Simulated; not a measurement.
# The cost of calculations on CH7GeOSi

CH7GeOSi (SMILES C[SiH+][O][GeH3]) has 11 atoms, and is taken here with a charge of +1 and with spin multiplicity 3, which need not be its ground state. A run at the PBE0/def2-TZVPD level (237 basis functions) finished in 36 s, on 2 threads of an Intel Xeon Platinum 8259CL (Cascade Lake).

Neighbour distances include: Ge–O 1.89 Å, Si–O 1.59 Å, Si–C 1.83 Å, Ge–H 1.54 Å. Single point, computed with an electronic-structure code. Settings: def2-TZVPD (237 functions); unrestricted. PBE0 took 36 s on 2 threads of an Intel Xeon Platinum 8259CL (Cascade Lake). Result: energy −2483.17619 hartree.

Another geometry was used too. Neighbour distances include: Ge–O 1.90 Å, Si–O 1.56 Å, Si–C 1.87 Å, Ge–H 1.49 Å. Single point, run with an electronic-structure code. Settings: def2-SVP (113 functions); unrestricted; no search from other starts. r²SCAN-D4 took 4.8 s on 2 threads of an Intel Xeon Platinum 8259CL (Cascade Lake). Result: energy −2483.10333 hartree.

The PBE0/def2-TZVPD run was launched with `dft run input.yaml --threads 2 --pin off --max-ram 4350MiB --events-out events.jsonl --progress --plain --runs-dir runs`.

Times are wall-clock times, each measured once on a shared host, where other jobs can slow it. The program was a development build of December 2026, and later builds may differ in speed. Unless noted, its times include a search for a lower state from other starts. The results hold for the settings shown, and need not be converged.
